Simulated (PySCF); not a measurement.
Timings for C3H3N2: BP86, PBE0 and more

C3H3N2 (SMILES [c]1ccn[nH]1) has 8 atoms, and is taken here as neutral and with spin multiplicity 2. A run at the PBE0-D3(BJ)/def2-TZVP level (173 basis functions) needed 12 s in PySCF, on 1 thread of an Arm Neoverse V1. Every run below took under a minute.

Neighbour distances include: N–N 1.34 Å, C–N 1.33 to 1.34 Å, C–C 1.37 to 1.42 Å, N–H 1.01 Å. Single points, computed with PySCF 2.14.0 (with in-house routines). Settings: def2-TZVP (173 functions); unrestricted; density fitting. Each one ran with 1 thread of an Arm Neoverse V1.

Method       Energy (hartree)  Dipole (D)  Wall time
BP86-D3(BJ)  −225.60510        1.11        16 s
TPSS-D3(BJ)  −225.64057        1.15        40 s
HF           −224.22097        1.51        5.8 s
BHandHLYP    −225.44940        1.40        14 s
LC-ωPBE      −225.43097        1.39        24 s
PBE0-D3(BJ)  −225.33506        1.29        12 s

On like hardware and at like settings, LC-ωPBE took about 1.5 times as long as BP86-D3(BJ). No ratio to BP86-D3(BJ) is drawn for TPSS-D3(BJ) or PBE0-D3(BJ), because of different settings or possibly different loads on the hosts. ⟨S²⟩ of the unrestricted determinant reaches 0.98, against 0.75 for a pure spin state.

Each time is the wall time of a single run on a host shared with other jobs, which makes it rough. The results hold for the settings shown, and need not be converged.
